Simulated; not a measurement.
# What PBE and PBE0 cost for NaLi4

NaLi4 has 5 atoms, and is taken here with a charge of +1 and with spin multiplicity 3, which need not be its ground state. A run at the PBE0/def2-TZVP level (88 basis functions) finished in 2.6 s, on 4 threads of an Arm Neoverse V1. Every run below took under ten seconds.

Neighbour distances: Na–Li 3.24 to 3.32 Å, Li–Li 2.78 to 3.09 Å. Single points, run with an electronic-structure code. Settings: def2-TZVP (88 functions); unrestricted; no search from other starts. Hardware for each run: 4 threads of an Arm Neoverse V1.

| Method | Energy (hartree) | Wall time | Notes |
| --- | --- | --- | --- |
| PBE | −191.96362 | 1.2 s | started from an earlier run |
| r²SCAN | −192.11938 | 4.2 s | started from an earlier run |
| PBE0 | −191.99574 | 2.6 s |  |

No ratio to PBE is drawn for r²SCAN or PBE0, because of different settings or a start from an earlier run.

The PBE0 run was launched with `dft run in.yaml --threads 4 --pin off --events-out ev --progress --plain --max-ram 3916MiB`.

Times are wall-clock times, each measured once on a host shared with other jobs, which makes it rough. The times of the program are those of a development build of December 2026. The results hold for the settings shown, and need not be converged.
